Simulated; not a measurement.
Timings for CH7B2FOSi: BLYP, CCSD(T) and more

CH7B2FOSi (SMILES BBO[SiH](C)F) has 13 atoms, and is taken here as neutral and with spin multiplicity 1. A run at the CCSD(T)/def2-TZVPP level (295 basis functions) finished in 18 min, on 4 threads of an Arm Neoverse V1.

Neighbour distances include: Si–F 1.60 Å, Si–O 1.65 Å, Si–C 1.84 Å, B–O 1.36 Å. Single points, run with an electronic-structure code. Hardware for each run: 4 threads of an Arm Neoverse V1.

Method     Basis                       Energy (hartree)  Correlation energy (hartree)  HOMO–LUMO gap (eV)  Dipole (D)  Wall time  Notes
BLYP-D4    def2-TZVPP (295 functions)  −556.76097        –                             3.63                –           2.9 s
revPBE-D4  def2-TZVPP (295 functions)  −556.68679        –                             3.62                –           2.8 s
B97M-V     def2-TZVPP (295 functions)  −556.71438        –                             4.19                –           13 s
r²SCAN-D4  def2-TZVPP (295 functions)  −556.65607        –                             4.22                1.76        6.5 s      also forces
BHLYP-D4   def2-TZVPP (295 functions)  −556.72017        –                             8.37                –           6.0 s
HSE06-D4   def2-TZVPP (295 functions)  −556.37930        –                             5.16                –           7.0 s
PBE0-D4    def2-TZVPP (295 functions)  −556.40049        –                             5.95                –           4.1 s
PBE-QIDH   def2-TZVPP (295 functions)  −556.27816        –                             –                   –           11 s       10 frozen orbitals
MP2        def2-QZVPP (565 functions)  −555.88335        −1.04565                      –                   –           36 s       10 frozen orbitals
RPA@PBE    def2-TZVPP (295 functions)  −556.35939        −1.61394                      –                   –           7.5 s      10 frozen orbitals
CCSD(T)    def2-TZVPP (295 functions)  −555.87000        −1.05497                      –                   –           18 min     10 frozen orbitals

At the same numerical settings on the same kind of machine, PBE-QIDH/def2-TZVPP took about 3.8 times as long as BLYP-D4/def2-TZVPP, RPA@PBE/def2-TZVPP about 2.6 times and CCSD(T)/def2-TZVPP about 370 times. No ratio to BLYP-D4/def2-TZVPP is drawn for r²SCAN-D4/def2-TZVPP or MP2/def2-QZVPP, since the runs differ in settings.

Each time is the wall time of a single run on a shared host, where other jobs can slow it. The times of the program are those of a development build of December 2026. Unless noted, its times include a search for a lower state from other starts. The results hold for the settings shown, and need not be converged.
